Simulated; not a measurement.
# C3H9F6Ge3N3 at 3 levels of theory: results, times and hardware

C3H9F6Ge3N3 has 24 atoms, and is taken here with a charge of +1 and with spin multiplicity 2. A run at the PBE0-D4/def2-TZVP level (570 basis functions) needed 30 s, on one NVIDIA H100 GPU and 2 threads of an AMD EPYC 7R13 (Zen 3).

Neighbour distances: Ge–F 1.75 Å, Ge–N 1.82 Å, C–N 1.48 Å, C–H 1.11 Å. Single points, run with an electronic-structure code. Settings: def2-TZVP (570 functions); unrestricted; no search from other starts; density fitting. Each run used one NVIDIA H100 GPU and 2 threads of an AMD EPYC 7R13 (Zen 3).
- PBE-D4 (started from an earlier run): 22 s; energy −7112.61361 hartree
- revPBE-D4 (started from an earlier run): 27 s; energy −7113.72935 hartree
- PBE0-D4: 30 s; energy −7112.76294 hartree

No ratio to PBE-D4 is drawn for PBE0-D4, since the runs differ in settings. A busy host probably lengthened the runs of PBE-D4, revPBE-D4 and PBE0-D4.

The PBE0-D4 run was launched with `dft run in.yaml --threads 2 --pin off --events-out ev --progress --plain --max-ram 32768MiB --backend cuda --devices 0, --max-vram 18GiB`.

Each time is the wall time of a single run on a shared host, where other jobs can slow it. Other jobs may have used the GPU too. The program was a development build of December 2026, and later builds may differ in speed. The results hold for the settings shown, and need not be converged.
